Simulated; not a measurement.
# Zn46Sn2O48 at 2 levels of theory: results, times and hardware

The system is a supercell of composition Zn46Sn2O48. A run at the HSE06 level (96 atoms, 1×1×1 shifted k mesh) took 38 s, on one NVIDIA GB200 GPU and 8 threads of an Arm Neoverse V2.

Cell: 96 atoms, edges of 9.690, 11.189 and 10.429 Å, angles of 90°, 11.78 Å³ per atom. Single point with forces, populations and analysis of states, run with an electronic-structure code. Settings: plane waves to 420 eV with PAW; a 1×1×1 shifted k mesh; no spin polarisation; symmetry off. HSE06 took 38 s on one NVIDIA GB200 GPU and 8 threads of an Arm Neoverse V2. Result: gap 1.49 eV, largest force 0.272 eV/Å.

Starting cell: 96 atoms, edges of 9.690, 11.189 and 10.429 Å, angles of 90°, 11.78 Å³ per atom. Its atoms' positions may differ from those above. Relaxation of the atoms, run with an electronic-structure code. Further output: populations. Settings: plane waves to 420 eV with PAW; a 1×1×1 shifted k mesh; no spin polarisation; symmetry off. PBEsol took 8.6 s on one NVIDIA GB200 GPU and 8 threads of an Arm Neoverse V2. Result: gap 0.87 eV.

The HSE06 run was launched with `dft run in.yaml --threads 8 --pin off --max-ram 118750MiB --runs-dir r --events-out ev --progress --plain --backend cuda --devices 0, --max-vram 170GiB`.

Each time is the wall time of a single run on a shared host, where other jobs can slow it. Other jobs may have used the GPU too. The program was a development build of December 2026, and later builds may differ in speed. Gaps lie between the cell's highest filled and lowest empty level on the k mesh. Results belong to these settings; their convergence is not shown here.
